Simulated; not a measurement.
# Timings for SnSiNH2F: HF and r²SCAN

SnSiNH2F has 6 atoms, and is taken here as neutral and with spin multiplicity 1. A run at the r²SCAN-D4/def2-SVP level (82 basis functions) needed 1.3 s, on 2 threads of an AMD EPYC 7R43 (Zen 3). Every run below took under ten seconds.

Neighbour distances: Sn–F 2.13 Å, Si–N 1.57 Å, Sn–H 2.09 Å, Si–H 1.45 Å. No bond of normal length joins SnHF and SiNH, which come within 2.95 Å. Single points, run with an electronic-structure code. Hardware for each run: 2 threads of an AMD EPYC 7R43 (Zen 3).
- r²SCAN-D4 (def2-SVP, 82 functions; no search from other starts; core potential): 1.3 s; energy −659.21654 hartree, HOMO–LUMO gap 1.89 eV
- HF (STO-3G, 48 functions): 0.69 s; energy −6401.50939 hartree

No cost ratio is given, since the runs differ in settings.

The r²SCAN-D4/def2-SVP run was launched with `dft run input.yaml --threads 2 --pin off --max-ram 4350MiB --events-out events.jsonl --progress --plain --runs-dir runs`.

Times are wall-clock times, each measured once on a shared host, where other jobs can slow it. The program was a development build of December 2026, and later builds may differ in speed. Unless noted, its times include a search for a lower state from other starts. The results hold for the settings shown, and need not be converged.
